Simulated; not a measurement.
# SiPHF: results and run times by method

SiPHF has 4 atoms, and is taken here as neutral and with spin multiplicity 4, which need not be its ground state. A run at the CCSDT(Q)/cc-pVDZ level (55 basis functions) needed 52 s, on one NVIDIA H100 GPU and 2 threads of an AMD EPYC 7R13 (Zen 3). Every run below took under a minute.

Neighbour distances: Si–P 2.08 Å, P–F 1.59 Å, P–H 1.41 Å. Single points, run with an electronic-structure code. Settings: cc-pVDZ (55 functions); unrestricted.

| Method | Energy (hartree) | Correlation energy (hartree) | Wall time | Hardware | Notes |
| --- | --- | --- | --- | --- | --- |
| PBE | −730.73074 | – | 7.0 s | 1 thread, AMD EPYC 7R13 (Zen 3) |  |
| r²SCAN | −731.03677 | – | 9.5 s | 1 thread, AMD EPYC 7R13 (Zen 3) |  |
| HF | −729.55806 | – | 1.1 s | 1 thread, AMD EPYC 7R13 (Zen 3) |  |
| B3LYP | −731.15857 | – | 1.9 s | 1 thread, AMD EPYC 7R13 (Zen 3) |  |
| PBE0 | −730.78548 | – | 2.1 s | 1 thread, AMD EPYC 7R13 (Zen 3) |  |
| ωB97M-V | −731.05495 | – | 7.0 s | 1 thread, AMD EPYC 7R13 (Zen 3) |  |
| B2PLYP | −730.79092 | – | 2.5 s | 1 thread, AMD EPYC 7R13 (Zen 3) | 11 frozen orbitals |
| RPA@PBE | −730.11166 | −0.58821 | 9.0 s | 1 thread, AMD EPYC 7R13 (Zen 3) | 11 frozen orbitals |
| CCSD(T) | −729.94763 | −0.38956 | 19 s | 1 thread, AMD EPYC 7R13 (Zen 3) | 11 frozen orbitals |
| CCSDT(Q) | −729.95010 | −0.39203 | 52 s | 1 × NVIDIA H100 + 2 threads, AMD EPYC 7R13 (Zen 3) | 11 frozen orbitals |

No ratio to PBE is drawn for the higher levels, because of different hardware or searches for a lower state. CCSDT(Q) lies 2.47 millihartree below CCSD(T).

The CCSDT(Q) run was launched with `dft run in.yaml --threads 2 --pin off --events-out ev --progress --plain --max-ram 24576MiB --backend cuda --devices 0, --max-vram 18GiB`.

Each time is the wall time of a single run on a shared host, where other jobs can slow it. Other jobs may have used the GPU too. The program was a development build of December 2026, and later builds may differ in speed. Unless noted, its times include a search for a lower state from other starts. Results belong to these settings; their convergence is not shown here.
